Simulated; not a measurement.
# The cost of calculations on CH3BBrMg

CH3BBrMg has 7 atoms, and is taken here as neutral and with spin multiplicity 2. A run at the r²SCAN-D4/def2-SVP level (93 basis functions) finished in 4.5 s, on 2 threads of an Arm Neoverse V1. Every run below took under ten seconds.

Neighbour distances include: Mg–Br 2.58 Å, B–Br 2.02 Å, Mg–C 2.14 Å, Mg–B 2.63 Å. Single points, run with an electronic-structure code. Settings: unrestricted. Each run used 2 threads of an Arm Neoverse V1.
- r²SCAN-D4 (def2-SVP, 93 functions; no search from other starts): 4.5 s; energy −2838.44720 hartree
- HF (STO-3G, 40 functions): 0.46 s; energy −2805.28982 hartree

No ratio is drawn from the two times, since the runs differ in settings.

The r²SCAN-D4/def2-SVP run was launched with `dft run input.yaml --threads 2 --pin off --max-ram 4350MiB --events-out events.jsonl --progress --plain --runs-dir runs`.

Each time is the wall time of a single run on a shared host, where other jobs can slow it. The program was a development build of December 2026, and later builds may differ in speed. Unless noted, its times include a search for a lower state from other starts. The results hold for the settings shown, and need not be converged.
